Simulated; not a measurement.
How long does HSE06 take for LaAlO3?

The system is a periodic cell of composition LaAlO3. A run at the HSE06 level (80 atoms, 1×1×1 k mesh) finished in 10 s, on one NVIDIA H100 GPU and 4 threads of an AMD EPYC 7R13 (Zen 3). Every run below took under a minute.

Cell: 80 atoms, space group R-3c, edges of 10.789 Å, angles of 60.2°, 11.16 Å³ per atom. Single points with forces, computed with an electronic-structure code. Settings: plane waves to 420 eV with PAW (an earlier set); a 1×1×1 k mesh; no spin polarisation. Each run used one NVIDIA H100 GPU and 4 threads of an AMD EPYC 7R13 (Zen 3).

Method  Gap (eV)  Largest force (eV/Å)  Wall time
PBE     4.21      0.001                 2.5 s
HSE06   5.77      0.012                 10 s

No ratio is drawn from the two times, since the runs differ in settings. The gap is 1.56 eV wider with HSE06 than with PBE.

Each time is the wall time of a single run on a shared host, where other jobs can slow it. Other jobs may have used the GPU too. The program was a development build of December 2026, and later builds may differ in speed. Gaps are read on the k mesh, which can miss the band edges. The 1×1×1 mesh is coarse, and a denser one would cost more. The results hold for the settings shown, and need not be converged.
